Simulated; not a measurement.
# What PBE and RPA@PBE cost for MnO3Br

MnO3Br has 5 atoms, and is taken here as neutral and with spin multiplicity 1. A run at the RPA@PBE/def2-TZVP level (186 basis functions) took 4.8 s, on 4 threads of an Arm Neoverse V1, building on an earlier run. Every run below took under a minute.

Neighbour distances: Mn–Br 2.26 Å, Mn–O 1.53 Å. Single points, run with an electronic-structure code. Settings: def2-TZVP (186 functions); no search from other starts; started from an earlier run. Each one ran with 4 threads of an Arm Neoverse V1.

| Method | Energy (hartree) | Correlation energy (hartree) | HOMO–LUMO gap (eV) | Wall time | Notes |
| --- | --- | --- | --- | --- | --- |
| BLYP-D4 | −3951.07271 | – | 2.03 | 2.0 s |  |
| PBE-D4 | −3950.16302 | – | 2.09 | 1.9 s |  |
| r²SCAN-D4 | −3950.82002 | – | 2.25 | 4.5 s |  |
| HF | −3946.39198 | – | 10.55 | 7.5 s |  |
| B3LYP-D4 | −3950.94962 | – | 3.52 | 3.4 s |  |
| BHLYP-D4 | −3950.57272 | – | 5.99 | 4.2 s |  |
| PBE0-D4 | −3950.11328 | – | 3.97 | 3.6 s |  |
| MP2 | −3948.57864 | −2.18660 | – | 19 s | 17 frozen orbitals |
| RPA@PBE | −3948.82616 | −2.54841 | – | 4.8 s | 17 frozen orbitals |

No ratio to PBE-D4 is drawn for the higher levels, because of a start from an earlier run.

The RPA@PBE run was launched with `dft run in.yaml --threads 4 --pin off --events-out ev --progress --plain --max-ram 3916MiB`.

Each time is the wall time of a single run on a shared host, where other jobs can slow it. The program was a development build of December 2026, and later builds may differ in speed. Results belong to these settings; their convergence is not shown here.
